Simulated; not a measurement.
# What PBE and CCSD(T) cost for BSiNH5OF

BSiNH5OF (SMILES N[SiH2]OBF) has 10 atoms, and is taken here as neutral and with spin multiplicity 1. A run at the CCSD(T)/def2-TZVPP level (236 basis functions) needed 3.0 min, on 4 threads of an Arm Neoverse N1.

Neighbour distances include: Si–O 1.67 Å, Si–N 1.70 Å, B–F 1.33 Å, B–O 1.34 Å. Single points, run with an electronic-structure code. Hardware for each run: 4 threads of an Arm Neoverse N1.

| Method | Basis | Energy (hartree) | Correlation energy (hartree) | HOMO–LUMO gap (eV) | Dipole (D) | Wall time | Notes |
| --- | --- | --- | --- | --- | --- | --- | --- |
| PBE-D4 | def2-TZVPP (236 functions) | −547.03817 | – | 5.89 | 2.33 | 3.3 s | also forces |
| r²SCAN-D4 | def2-TZVPP (236 functions) | −547.32571 | – | 6.62 | 2.31 | 6.5 s | also forces |
| B3LYP-D4 | def2-TZVPP (236 functions) | −547.51938 | – | 7.82 | 2.28 | 6.0 s | also forces |
| PBE0-D4 | def2-TZVPP (236 functions) | −547.07962 | – | 8.38 | – | 3.6 s |  |
| ωB97X-V | def2-TZVPP (236 functions) | −547.34831 | – | 13.00 | – | 10 s |  |
| B2PLYP | def2-TZVPP (236 functions) | −547.19156 | – | – | – | 7.0 s | 9 frozen orbitals |
| MP2 | def2-QZVPP (448 functions) | −546.61689 | −0.98863 | – | – | 25 s | 9 frozen orbitals |
| CCSD(T) | def2-TZVPP (236 functions) | −546.58205 | −0.97585 | – | – | 3.0 min | 9 frozen orbitals |

With matching settings and hardware, r²SCAN-D4/def2-TZVPP took about 2.0 times as long as PBE-D4/def2-TZVPP, and B3LYP-D4/def2-TZVPP about 1.8 times. No ratio to PBE-D4/def2-TZVPP is drawn for the other higher levels, since the runs differ in settings.

The CCSD(T)/def2-TZVPP run was launched with `dft run in.yaml --threads 4 --pin off --events-out ev --progress --plain --max-ram 10444MiB`.

Each time is the wall time of a single run on a host shared with other jobs, which makes it rough. The times of the program are those of a development build of December 2026. Unless noted, its times include a search for a lower state from other starts. The results hold for the settings shown, and need not be converged.
